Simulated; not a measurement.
# MgBr2 at 2 levels of theory: results, times and hardware

The system is a crystal of composition MgBr2. A relaxation of cell and atoms at the r²SCAN+rVV10 level (6 atoms, 4×4×6 k mesh) needed 54 s, on 2 threads of an Arm Neoverse V2. Every run below took under a minute.

Starting cell: 6 atoms, space group Pnnm, edges of 6.126, 6.493 and 3.898 Å, angles of 90°, 25.84 Å³ per atom. Relaxation of cell and atoms, run with an electronic-structure code. Settings: plane waves to 500 eV with PAW; a 4×4×6 k mesh; no spin polarisation. r²SCAN+rVV10 took 54 s on 2 threads of an Arm Neoverse V2. Result: relaxed volume 25.83 Å³/atom, gap 4.41 eV.

Starting cell: 6 atoms, space group Pnnm, edges of 5.362, 6.459 and 4.003 Å, angles of 90°, 23.10 Å³ per atom. Relaxation of cell and atoms, run with an electronic-structure code. Settings: plane waves to 420 eV with PAW; a 2×2×3 k mesh; no spin polarisation. PBE took 14 s on 1 thread of an Arm Neoverse V1. Result: relaxed volume 27.08 Å³/atom, gap 3.36 eV.

The r²SCAN+rVV10 run was launched with `dft run input.yaml --threads 2 --pin off --max-ram 2211MiB --backend cpu --events-out ev --progress --plain --runs-dir out`.

Each time is the wall time of a single run on a host shared with other jobs, which makes it rough. The program was a development build of December 2026, and later builds may differ in speed. Gaps are read on the k mesh, which can miss the band edges. The results hold for the settings shown, and need not be converged.
